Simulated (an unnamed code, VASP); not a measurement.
# What r²SCAN cost for CdAsP

The system is a crystal of composition CdAsP. A relaxation of cell and atoms at the r²SCAN+rVV10 level (6 atoms, 6×6×4 k mesh) took 54 s in the unnamed code, on 2 threads of an AMD EPYC 7R13 (Zen 3).

Starting cell: 6 atoms, space group P4/nmm, edges of 4.730, 4.730 and 5.664 Å, angles of 90°, 21.12 Å³ per atom. Relaxation of cell and atoms, computed with the unnamed code. Settings: plane waves to 500 eV with PAW; a 6×6×4 k mesh; no spin polarisation. r²SCAN+rVV10 took 54 s on 2 threads of an AMD EPYC 7R13 (Zen 3). Result: relaxed volume 21.59 Å³/atom, no gap.

The cell is the same as at the start above. Single point with forces and stress, computed with VASP 6.6.1. Settings: plane waves to 500 eV with PAW (As, Cd, P); a 6×6×4 k mesh; no spin polarisation. PBEsol result: no gap, pressure 0.3 GPa, largest force 0.011 eV/Å.

The r²SCAN+rVV10 run was launched with `dft run input.yaml --threads 2 --pin off --max-ram 29491MiB --backend cpu --events-out ev --progress --plain --runs-dir out`.

Each time is the wall time of a single run on a host shared with other jobs, which makes it rough. The unnamed code was a development build of December 2026, and later builds may differ in speed. The results hold for the settings shown, and need not be converged.
